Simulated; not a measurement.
# How long does CCSD(T) take for C4H4BClS?

C4H4BClS (SMILES Bc1csc(Cl)c1) has 11 atoms, and is taken here as neutral and with spin multiplicity 1. A run at the CCSD(T)/def2-SVP level (126 basis functions) finished in 17 s, on 2 threads of an Arm Neoverse V2. Every run below took under a minute.

Neighbour distances include: C–Cl 1.72 Å, C–S 1.72 to 1.75 Å, C–C 1.37 to 1.44 Å, B–C 1.53 Å. Single points, run with an electronic-structure code. Each one ran with 2 threads of an Arm Neoverse V2.
- MP2 (def2-TZVPP, 295 functions; 15 frozen orbitals): 9.6 s; energy −1036.65702 hartree, correlation energy −1.09043 hartree
- CCSD(T) (def2-SVP, 126 functions; 15 frozen orbitals): 17 s; energy −1036.02446 hartree, correlation energy −0.95543 hartree

No cost ratio is given, since the runs differ in settings.

Another geometry was used too. Neighbour distances include: C–Cl 1.71 Å, C–S 1.71 to 1.74 Å, C–C 1.35 to 1.43 Å, B–C 1.53 Å. Single point, computed with an electronic-structure code. Settings: def2-SVP (126 functions); no search from other starts. r²SCAN-D4 took 2.1 s on 2 threads of an Arm Neoverse V2. Result: energy −1037.47698 hartree, HOMO–LUMO gap 3.54 eV.

The CCSD(T)/def2-SVP run was launched with `dft run input.yaml --threads 2 --pin off --max-ram 5220MiB --events-out events.jsonl --progress --plain --runs-dir runs`.

Times are wall-clock times, each measured once on a shared host, where other jobs can slow it. The times of the program are those of a development build of December 2026. Unless noted, its times include a search for a lower state from other starts. The results hold for the settings shown, and need not be converged.
